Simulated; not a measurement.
# What PBE and PBE0 cost for HfSi4

HfSi4 has 5 atoms, and is taken here with a charge of +1 and with spin multiplicity 2. A run at the PBE0-D4/def2-TZVP level (188 basis functions) needed 24 s, on 4 threads of an Arm Neoverse V2. Every run below took under a minute.

Neighbour distances: Hf–Si 2.60 Å, Si–Si 2.36 to 2.65 Å. Single points, computed with an electronic-structure code. Settings: def2-TZVP (188 functions); unrestricted; no search from other starts; core potential. Hardware for each run: 4 threads of an Arm Neoverse V2.
- PBE-D4 (started from an earlier run): 11 s; energy −1205.14056 hartree
- r²SCAN-D4 (started from an earlier run): 30 s; energy −1205.59178 hartree
- PBE0-D4: 24 s; energy −1205.18625 hartree

No ratio to PBE-D4 is drawn for r²SCAN-D4 or PBE0-D4, because of different settings or a start from an earlier run. ⟨S²⟩ of the unrestricted determinant reaches 1.10, against 0.75 for a pure spin state.

The PBE0-D4 run was launched with `dft run in.yaml --threads 4 --pin off --events-out ev --progress --plain --max-ram 4787MiB`.

Times are wall-clock times, each measured once on a shared host, where other jobs can slow it. The program was a development build of December 2026, and later builds may differ in speed. Results belong to these settings; their convergence is not shown here.
